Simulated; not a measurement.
# How long does CCSD(T) take for C2H12Ga2OSiSn?

C2H12Ga2OSiSn has 19 atoms, and is taken here as neutral and with spin multiplicity 1. A run at the CCSD(T)/def2-TZVPP level (449 basis functions) needed 64 s, on one NVIDIA H100 GPU and 4 threads of an AMD EPYC 7R13 (Zen 3).

Neighbour distances include: Sn–Si 2.57 Å, Ga–Ga 2.47 Å, Sn–C 2.20 Å, Ga–Si 2.43 Å. Single points, computed with an electronic-structure code. Settings: core potential. Hardware for each run: one NVIDIA H100 GPU and 4 threads of an AMD EPYC 7R13 (Zen 3).

| Method | Basis | Energy (hartree) | Correlation energy (hartree) | HOMO–LUMO gap (eV) | Dipole (D) | Wall time | Notes |
| --- | --- | --- | --- | --- | --- | --- | --- |
| LDA | def2-TZVPP (449 functions) | −4503.30949 | – | 2.44 | – | 5.5 s |  |
| revPBE-D4 | def2-TZVPP (449 functions) | −4511.89986 | – | 2.60 | – | 6.5 s |  |
| B97M-V | def2-TZVPP (449 functions) | −4511.37507 | – | 2.81 | – | 7.5 s |  |
| r²SCAN-D4 | def2-TZVPP (449 functions) | −4512.14880 | – | 2.89 | 2.63 | 4.8 s | also forces |
| HSE06-D4 | def2-TZVPP (449 functions) | −4511.39123 | – | 3.47 | – | 11 s |  |
| LC-ωPBE | def2-TZVPP (449 functions) | −4511.54899 | – | 8.60 | – | 10 s |  |
| PBE0-D4 | def2-TZVPP (449 functions) | −4511.41107 | – | 4.21 | – | 6.0 s |  |
| PBE-QIDH | def2-TZVPP (449 functions) | −4510.41502 | – | – | – | 10 s | 30 frozen orbitals |
| MP2 | def2-QZVPP (861 functions) | −4508.77104 | −2.27990 | – | – | 16 s | 30 frozen orbitals |
| RPA@PBE | def2-TZVPP (449 functions) | −4508.70911 | −2.45083 | – | – | 8.0 s | 30 frozen orbitals |
| CCSD(T) | def2-TZVPP (449 functions) | −4508.02920 | −1.63575 | – | – | 64 s | 30 frozen orbitals |

No ratio to LDA/def2-TZVPP is drawn for the higher levels, because of different settings or a GPU on a shared host.

The CCSD(T)/def2-TZVPP run was launched with `dft run in.yaml --threads 4 --pin off --events-out ev --progress --plain --max-ram 66560MiB --backend cuda --devices 0, --max-vram 37GiB`.

Times are wall-clock times, each measured once on a shared host, where other jobs can slow it. Other jobs may have used the GPU too. The program was a development build of December 2026, and later builds may differ in speed. Unless noted, its times include a search for a lower state from other starts. Results belong to these settings; their convergence is not shown here.
